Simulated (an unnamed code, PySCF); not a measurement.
# What r²SCAN and CCSD(T) cost for C2H6O2Si

C2H6O2Si (SMILES C=CO[SiH2]O) has 11 atoms, and is taken here as neutral and with spin multiplicity 1. A run at the CCSD(T)/def2-SVP level (104 basis functions) took 9.0 s in the unnamed code, on 2 threads of an Arm Neoverse V1.

Neighbour distances include: Si–O 1.66 to 1.68 Å, C–O 1.35 Å, C–C 1.34 Å, Si–H 1.48 to 1.49 Å. Single points, run with the unnamed code. Each one ran with 2 threads of an Arm Neoverse V1.

| Method | Basis | Energy (hartree) | Correlation energy (hartree) | Wall time | Notes |
| --- | --- | --- | --- | --- | --- |
| MP2 | def2-TZVPP (250 functions) | −518.98721 | −0.92113 | 5.7 s | 9 frozen orbitals |
| CCSD(T) | def2-SVP (104 functions) | −518.47439 | −0.79812 | 9.0 s | 9 frozen orbitals |

No ratio is drawn from the two times, since the runs differ in settings.

Another geometry was used too. Neighbour distances include: Si–O 1.62 to 1.63 Å, C–O 1.35 Å, C–C 1.32 Å, Si–H 1.46 Å. NMR calculation, run with PySCF 2.14.0 (with in-house routines). Settings: pcSseg-1 (122 functions); density fitting; PBE0. Result: mean C shielding 60.8 ppm, mean H shielding 26.98 ppm, HOMO–LUMO gap 7.50 eV.

Neighbour distances include: Si–O 1.62 to 1.63 Å, C–O 1.35 Å, C–C 1.32 Å, Si–H 1.46 Å. Single point, run with the unnamed code. Settings: def2-SVP (104 functions); no search from other starts. r²SCAN-D4 took 1.8 s on 2 threads of an Arm Neoverse V1. Result: energy −519.38541 hartree.

The CCSD(T)/def2-SVP run was launched with `dft run input.yaml --threads 2 --pin off --max-ram 4350MiB --events-out events.jsonl --progress --plain --runs-dir runs`.

Each time is the wall time of a single run on a shared host, where other jobs can slow it. The unnamed code was a development build of December 2026, and later builds may differ in speed. Unless noted, its times include a search for a lower state from other starts. Results belong to these settings; their convergence is not shown here.
